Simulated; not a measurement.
# The cost of calculations on Hf16CoSi15O64

The system is a supercell of composition Hf16CoSi15O64. A run at the r²SCAN level (96 atoms, 1×1×1 k mesh) took 6.7 s, on one NVIDIA H100 GPU and 4 threads of an AMD EPYC 7R13 (Zen 3).

Cell: 96 atoms, edges of 11.159 Å, angles of 106.9°, 106.9° and 114.8°, 11.07 Å³ per atom. Single points with forces, run with an electronic-structure code. Settings: a 1×1×1 k mesh; spin-polarised; total moment held. Each run used one NVIDIA H100 GPU and 4 threads of an AMD EPYC 7R13 (Zen 3).
- PBE (plane waves to 420 eV with PAW (an earlier set); started from an earlier run): 3.1 s; gap 0.64 eV, net moment 5.00 μB
- r²SCAN (plane waves to 500 eV with PAW (an earlier set)): 6.7 s; gap 1.45 eV, net moment 5.00 μB

No ratio is drawn from the two times, since the runs differ in settings.

Each time is the wall time of a single run on a host shared with other jobs, which makes it rough. Other jobs may have used the GPU too. The times of the program are those of a development build of December 2026. With spin, its times can include a search for a lower state. Gaps lie between the cell's highest filled and lowest empty level on the k mesh. The 1×1×1 mesh is coarse, and a denser one would cost more. Some runs may not have reached the lowest state. Results belong to these settings; their convergence is not shown here.
